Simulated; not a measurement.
# CH8AlNSi: results and run times by method

CH8AlNSi has 12 atoms, and is taken here with a charge of +1 and with spin multiplicity 2. A run at the B2GP-PLYP/cc-pVDZ level (104 basis functions) took 4.5 s, on 4 threads of an Arm Neoverse V1. Every run below took under a minute.

Neighbour distances include: Si–N 1.72 Å, Si–C 1.86 Å, Al–C 1.95 Å, Si–H 1.49 to 1.50 Å. Single points, run with an electronic-structure code. Settings: unrestricted. Hardware for each run: 4 threads of an Arm Neoverse V1.

| Method | Basis | Energy (hartree) | Wall time | Notes |
| --- | --- | --- | --- | --- |
| wPBEh | aug-pcseg-2 (376 functions) | −629.02096 | 55 s | also forces |
| B2GP-PLYP | cc-pVDZ (104 functions) | −628.78202 | 4.5 s | 12 frozen orbitals |

No cost ratio is given, since the runs differ in settings.

The B2GP-PLYP/cc-pVDZ run was launched with `dft run in.yaml --threads 4 --pin off --events-out ev --progress --plain --max-ram 10444MiB`.

Each time is the wall time of a single run on a host shared with other jobs, which makes it rough. The program was a development build of December 2026, and later builds may differ in speed. Unless noted, its times include a search for a lower state from other starts. The results hold for the settings shown, and need not be converged.
